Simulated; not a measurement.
# C3H9NaSi at 2 levels of theory: results, times and hardware

C3H9NaSi has 14 atoms, and is taken here as neutral and with spin multiplicity 1. A run at the r²SCAN-D4/def2-SVP level (120 basis functions) finished in 5.4 s, on 2 threads of an Intel Xeon at 2.5 GHz (Skylake/Cascade Lake). Every run below took under ten seconds.

Neighbour distances include: Na–Si 3.45 Å, Si–C 1.85 Å, Na–C 2.38 Å, C–C 1.52 Å. Single points, run with an electronic-structure code. Each run used 2 threads of an Intel Xeon at 2.5 GHz (Skylake/Cascade Lake).
- r²SCAN-D4 (def2-SVP, 120 functions; no search from other starts): 5.4 s; energy −571.11309 hartree
- HF (STO-3G, 42 functions): 0.73 s; energy −562.86272 hartree

No ratio is drawn from the two times, since the runs differ in settings.

The r²SCAN-D4/def2-SVP run was launched with `dft run input.yaml --threads 2 --pin off --max-ram 4350MiB --events-out events.jsonl --progress --plain --runs-dir runs`.

Each time is the wall time of a single run on a host shared with other jobs, which makes it rough. The program was a development build of December 2026, and later builds may differ in speed. Unless noted, its times include a search for a lower state from other starts. Results belong to these settings; their convergence is not shown here.
